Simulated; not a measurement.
# How long does HSE06 take for K8Nb8HO24?

The system is a supercell of composition K8Nb8HO24. A run at the HSE06 level (41 atoms, 1×1×1 shifted k mesh) took 75 s, on 8 threads of an AMD EPYC 9R45 (Zen 5). Every run below took under five minutes.

Starting cell: 41 atoms, edges of 7.973 Å, angles of 90°, 12.36 Å³ per atom. Relaxation of the atoms, run with an electronic-structure code. Further output: populations. Settings: plane waves to 420 eV with PAW; a 1×1×1 shifted k mesh; spin-polarised; symmetry off. PBEsol took 1.8 min on 8 threads of an Intel Xeon 6975P-C (Granite Rapids). Result: gap 0.23 eV, net moment 1.00 μB.

Cell: 41 atoms, edges of 7.973 Å, angles of 90°, 12.36 Å³ per atom. Its atoms' positions may differ from those above. Single point with forces, populations and analysis of states, computed with an electronic-structure code. Settings: plane waves to 420 eV with PAW; a 1×1×1 shifted k mesh; spin-polarised; symmetry off. HSE06 took 75 s on 8 threads of an AMD EPYC 9R45 (Zen 5). Result: gap 0.88 eV, largest force 0.947 eV/Å, net moment 1.00 μB.

At one k point in this cell, the results of HSE06 may be off. The forces show that the atoms are well away from equilibrium.

The HSE06 run was launched with `dft run in.yaml --threads 8 --pin off --max-ram 13300MiB --runs-dir r --events-out ev --progress --plain`.

Times are wall-clock times, each measured once on a shared host, where other jobs can slow it. The program was a development build of December 2026, and later builds may differ in speed. With spin, its times can include a search for a lower state. Gaps lie between the cell's highest filled and lowest empty level on the k mesh. The 1×1×1 mesh is coarse, and a denser one would cost more. The results hold for the settings shown, and need not be converged.
